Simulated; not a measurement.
# How long does r²SCAN take for MnPd2In?

The system is a crystal of composition MnPd2In. A relaxation of cell and atoms at the r²SCAN level (4 atoms, 12×12×12 k mesh) finished in 4.6 min, on 1 thread of an Arm Neoverse V1. Every run below took under five minutes.

Starting cell: 4 atoms, space group Fm-3m, edges of 4.513 Å, angles of 60°, 16.25 Å³ per atom. Relaxations of cell and atoms, computed with an electronic-structure code. Further output: populations. Settings: a 12×12×12 k mesh; spin-polarised.

| Method | Basis | Relaxed volume (Å³/atom) | Gap (eV) | Net moment (μB) | Wall time | Hardware |
| --- | --- | --- | --- | --- | --- | --- |
| PBE | PAW, 420 eV | 16.50 | none | 4.23 | 3.2 min | 1 thread, Arm Neoverse N1 |
| r²SCAN | PAW, 500 eV | 16.20 | none | 4.43 | 4.6 min | 1 thread, Arm Neoverse V1 |

No cost ratio is given, since the runs differ in hardware and settings.

The r²SCAN run was launched with `dft run input.yaml --threads 1 --pin off --max-ram 2560MiB --backend cpu --events-out ev --progress --plain --runs-dir out`.

Each time is the wall time of a single run on a host shared with other jobs, which makes it rough. The times of the program are those of a development build of December 2026. With spin, its times can include a search for a lower state. Some runs may not have reached the lowest state. The results hold for the settings shown, and need not be converged.
